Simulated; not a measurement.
# C2H6FNOSi at 11 levels of theory: results, times and hardware

C2H6FNOSi (SMILES CC=N[SiH](O)F) has 12 atoms, and is taken here as neutral and with spin multiplicity 1. A run at the CCSD(T)/def2-TZVPP level (281 basis functions) needed 4.8 min, on 4 threads of an Arm Neoverse V2.

Neighbour distances include: Si–F 1.60 Å, Si–O 1.63 Å, Si–N 1.71 Å, C–N 1.26 Å. Single points, computed with an electronic-structure code. Hardware for each run: 4 threads of an Arm Neoverse V2.

| Method | Basis | Energy (hartree) | Correlation energy (hartree) | HOMO–LUMO gap (eV) | Dipole (D) | Wall time | Notes |
| --- | --- | --- | --- | --- | --- | --- | --- |
| BLYP-D4 | def2-TZVPP (281 functions) | −599.35215 | – | 3.87 | – | 2.2 s |  |
| revPBE-D4 | def2-TZVPP (281 functions) | −599.26849 | – | 3.87 | – | 2.0 s |  |
| B97M-V | def2-TZVPP (281 functions) | −599.27002 | – | 4.57 | – | 9.5 s |  |
| r²SCAN-D4 | def2-TZVPP (281 functions) | −599.23042 | – | 4.33 | 2.87 | 4.8 s | also forces |
| HSE06-D4 | def2-TZVPP (281 functions) | −598.93442 | – | 5.54 | – | 3.2 s |  |
| PBE0-D4 | def2-TZVPP (281 functions) | −598.95625 | – | 6.33 | – | 3.1 s |  |
| r²SCAN0-D4 | def2-TZVPP (281 functions) | −599.18667 | – | 6.65 | – | 5.5 s |  |
| PBE-QIDH | def2-TZVPP (281 functions) | −598.82682 | – | – | – | 6.0 s | 10 frozen orbitals |
| MP2 | def2-QZVPP (535 functions) | −598.44833 | −1.22390 | – | – | 24 s | 10 frozen orbitals |
| RPA@PBE | def2-TZVPP (281 functions) | −598.92517 | −1.79799 | – | – | 6.5 s | 10 frozen orbitals |
| CCSD(T) | def2-TZVPP (281 functions) | −598.41103 | −1.21107 | – | – | 4.8 min | 10 frozen orbitals |

On like hardware and at like settings, PBE-QIDH/def2-TZVPP took about 2.7 times as long as BLYP-D4/def2-TZVPP, RPA@PBE/def2-TZVPP about 3.0 times and CCSD(T)/def2-TZVPP about 130 times. No ratio to BLYP-D4/def2-TZVPP is drawn for r²SCAN-D4/def2-TZVPP or MP2/def2-QZVPP, since the runs differ in settings.

The CCSD(T)/def2-TZVPP run was launched with `dft run in.yaml --threads 4 --pin off --events-out ev --progress --plain --max-ram 10444MiB`.

Each time is the wall time of a single run on a host shared with other jobs, which makes it rough. The times of the program are those of a development build of December 2026. Unless noted, its times include a search for a lower state from other starts. Results belong to these settings; their convergence is not shown here.
